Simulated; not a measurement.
# The cost of calculations on BN2H

BN2H has 4 atoms, and is taken here as neutral and with spin multiplicity 1. A run at the CCSD(T)/def2-QZVPP level (201 basis functions) took 34 s, on 1 thread of an Arm Neoverse V2.

Neighbour distances: B–N 1.25 to 1.40 Å, N–H 0.99 Å. Single points, computed with an electronic-structure code.

| Method | Basis | Energy (hartree) | Correlation energy (hartree) | Wall time | Hardware | Notes |
| --- | --- | --- | --- | --- | --- | --- |
| BLYP | def2-QZVPP (201 functions) | −134.88951 | – | 40 s | 1 thread, Arm Neoverse V2 | unrestricted |
| PBE | def2-QZVPP (201 functions) | −134.74421 | – | 35 s | 1 thread, Arm Neoverse V2 | unrestricted |
| B97M-V | def2-QZVPP (201 functions) | −134.89773 | – | 2.0 min | 1 thread, Arm Neoverse V2 | unrestricted |
| r²SCAN | def2-QZVPP (201 functions) | −134.83539 | – | 35 s | 1 thread, Arm Neoverse V2 | unrestricted |
| HF | def2-QZVPP (201 functions) | −134.15016 | – | 14 s | 1 thread, Arm Neoverse V2 | unrestricted |
| B3LYP | def2-QZVPP (201 functions) | −134.91585 | – | 37 s | 1 thread, Arm Neoverse V2 | unrestricted |
| PBE0 | def2-QZVPP (201 functions) | −134.74100 | – | 26 s | 1 thread, Arm Neoverse V2 | unrestricted |
| ωB97M-V | def2-QZVPP (201 functions) | −134.85342 | – | 65 s | 1 thread, Arm Neoverse V2 | unrestricted |
| B2PLYP | def2-QZVPP (201 functions) | −134.80769 | – | 31 s | 1 thread, Arm Neoverse V2 | 3 frozen orbitals; unrestricted |
| MP2 | 6-31G* (47 functions) | −134.38419 | −0.35991 | 0.66 s | 1 thread, Arm Neoverse V2 | 3 frozen orbitals |
| RPA@PBE | cc-pVDZ (47 functions) | −134.64518 | −0.58964 | 8.0 s | 1 thread, Arm Neoverse V2 | 3 frozen orbitals; unrestricted |
| CCSD(T) | def2-QZVPP (201 functions) | −134.61662 | −0.53133 | 34 s | 1 thread, Arm Neoverse V2 | 3 frozen orbitals |
| CCSD(T) | def2-QZVPP (201 functions) | −134.61662 | −0.53133 | 7.0 s | 1 × NVIDIA H100 + 1 thread, AMD EPYC 7R13 (Zen 3) | 3 frozen orbitals |

No ratio to PBE/def2-QZVPP is drawn for the higher levels, because of different hardware or settings or searches for a lower state. ⟨S²⟩ of the unrestricted determinant reaches 1.04, against 0.00 for a pure spin state.

The CCSD(T)/def2-QZVPP (CPU) run was launched with `dft run in.yaml --threads 1 --pin off --events-out ev --progress --plain --max-ram 2393MiB`.

Times are wall-clock times, each measured once on a shared host, where other jobs can slow it. Other jobs may have used the GPU too. The times of the program are those of a development build of December 2026. Unless noted, its times include a search for a lower state from other starts. Results belong to these settings; their convergence is not shown here.
